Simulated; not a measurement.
K3I2 at 9 levels of theory: results, times and hardware

K3I2 has 5 atoms, and is taken here with a charge of +1 and with spin multiplicity 1. A run at the CCSD(T)/def2-SVP level (124 basis functions) needed 35 s, on 4 threads of an Intel Xeon at 2.5 GHz, building on an earlier run. Every run below took under a minute.

Neighbour distances: K–I 3.41 Å, K–K 4.56 Å. Single points, run with an electronic-structure code. Settings: no search from other starts. Each one ran with 4 threads of an Intel Xeon at 2.5 GHz.

Method     Basis                      Energy (hartree)  Correlation energy (hartree)  HOMO–LUMO gap (eV)  Wall time  Notes
PBE-D4     def2-TZVP (199 functions)  −2394.60797       –                             3.54                7.0 s      core potential; started from an earlier run; also forces
r²SCAN-D4  def2-TZVP (199 functions)  −2395.42173       –                             4.44                9.5 s      core potential; started from an earlier run
HF         STO-3G (93 functions)      −15480.92907      –                             10.07               2.8 s
B3LYP-D4   def2-TZVP (199 functions)  −2395.53097       –                             4.62                11 s       core potential; started from an earlier run
HSE06-D4   def2-TZVP (199 functions)  −2394.78492       –                             4.45                12 s       core potential; started from an earlier run
PBE0-D4    def2-TZVP (199 functions)  −2394.81289       –                             5.14                11 s       core potential; started from an earlier run
B2PLYP     def2-TZVP (199 functions)  −2394.51183       –                             –                   17 s       23 frozen orbitals; core potential; started from an earlier run
MP2        def2-TZVP (199 functions)  −2392.40753       −1.48050                      –                   16 s       23 frozen orbitals; core potential; started from an earlier run
CCSD(T)    def2-SVP (124 functions)   −2391.10822       −0.42038                      –                   35 s       23 frozen orbitals; core potential; started from an earlier run

No ratio to PBE-D4/def2-TZVP is drawn for the higher levels, since the runs differ in settings.

The CCSD(T)/def2-SVP run was launched with:
    dft run in.yaml --threads 4 --pin off --events-out ev --progress --plain --max-ram 4787MiB

Times are wall-clock times, each measured once on a shared host, where other jobs can slow it. The times of the program are those of a development build of December 2026. The results hold for the settings shown, and need not be converged.
